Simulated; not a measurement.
# C24H14: results and run times by method

C24H14 (SMILES C#Cc1ccc(C#Cc2ccc(C#Cc3ccccc3)cc2)cc1) has 38 atoms, and is taken here as neutral and with spin multiplicity 1. A run at the PBE0-D4/def2-TZVP level (828 basis functions) needed 6.0 s, on one NVIDIA H100 GPU and 2 threads of an AMD EPYC 7R13 (Zen 3), building on an earlier run.

Neighbour distances: C–C 1.22 to 1.43 Å, C–H 1.07 to 1.09 Å. Single points, computed with an electronic-structure code. Settings: def2-TZVP (828 functions); no search from other starts; density fitting; started from an earlier run. Each one ran with one NVIDIA H100 GPU and 2 threads of an AMD EPYC 7R13 (Zen 3).

| Method | Energy (hartree) | HOMO–LUMO gap (eV) | Dipole (D) | Wall time | Notes |
| --- | --- | --- | --- | --- | --- |
| PBE-D4 | −922.00379 | 3.17 | 1.03 | 8.0 s | also forces |
| r²SCAN-D4 | −922.61664 | 3.42 | 1.04 | 11 s | also forces |
| PBE0-D4 | −922.06009 | 4.82 | – | 6.0 s |  |

No ratio to PBE-D4 is drawn for r²SCAN-D4 or PBE0-D4, because of different settings or a start from an earlier run.

The PBE0-D4 run was launched with `dft run in.yaml --threads 2 --pin off --events-out ev --progress --plain --max-ram 32768MiB --backend cuda --devices 0, --max-vram 18GiB`.

Times are wall-clock times, each measured once on a host shared with other jobs, which makes it rough. Other jobs may have used the GPU too. The times of the program are those of a development build of December 2026. The results hold for the settings shown, and need not be converged.
